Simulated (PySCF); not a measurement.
# C6H8N2 at 4 levels of theory: results, times and hardware

C6H8N2 (SMILES CNc1cccnc1) has 16 atoms, and is taken here as neutral and with spin multiplicity 1. An NMR calculation at the PBE0/pcSseg-2 level (400 basis functions) needed 90 s in PySCF, on 2 threads of an Intel Xeon Platinum 8259CL (Cascade Lake). Every run below took under five minutes.

Neighbour distances: C–N 1.32 to 1.44 Å, C–C 1.38 to 1.40 Å, N–H 1.01 Å, C–H 1.08 to 1.10 Å. NMR calculations, run with PySCF 2.14.0 (with in-house routines). Settings: pcSseg-2 (400 functions); density fitting. Each run used 2 threads of an Intel Xeon Platinum 8259CL (Cascade Lake).
- KT3: 99 s; mean C shielding 70.2 ppm, mean H shielding 26.42 ppm, HOMO–LUMO gap 3.68 eV
- B97-2: 61 s; mean C shielding 65.2 ppm, mean H shielding 26.33 ppm, HOMO–LUMO gap 5.21 eV
- PBE0 (also field gradients and fields on a grid): 90 s; mean C shielding 63.6 ppm, mean H shielding 26.19 ppm, HOMO–LUMO gap 5.48 eV
- ωB97X-D: 91 s; mean C shielding 62.2 ppm, mean H shielding 26.30 ppm, HOMO–LUMO gap 8.94 eV

No ratio to KT3 is drawn for B97-2, PBE0 or ωB97X-D, because of different settings or possibly different loads on the hosts.

Times are wall-clock times, each measured once on a shared host, where other jobs can slow it. The results hold for the settings shown, and need not be converged.
